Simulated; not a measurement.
# What PBE and r²SCAN cost for NiAs2

The system is a crystal of composition NiAs2. A relaxation of cell and atoms at the r²SCAN level (6 atoms, 8×6×10 k mesh) needed 3.6 min, on 4 threads of an Arm Neoverse N1.

Starting cell: 6 atoms, space group Pnnm, edges of 4.784, 5.835 and 3.591 Å, angles of 90°, 16.70 Å³ per atom. Relaxations of cell and atoms, run with an electronic-structure code. Settings: an 8×6×10 k mesh; no spin polarisation.
- PBE (plane waves to 420 eV with PAW): 2.0 min on 1 thread of an Arm Neoverse V2; relaxed volume 16.69 Å³/atom, no gap
- r²SCAN (plane waves to 500 eV with PAW): 3.6 min on 4 threads of an Arm Neoverse N1; relaxed volume 16.26 Å³/atom, no gap

No cost ratio is given, since the runs differ in hardware and settings.

The r²SCAN run was launched with `dft run input.yaml --threads 4 --pin off --max-ram 8192MiB --backend cpu --events-out ev --progress --plain --runs-dir out`.

Times are wall-clock times, each measured once on a host shared with other jobs, which makes it rough. The program was a development build of December 2026, and later builds may differ in speed. The results hold for the settings shown, and need not be converged.
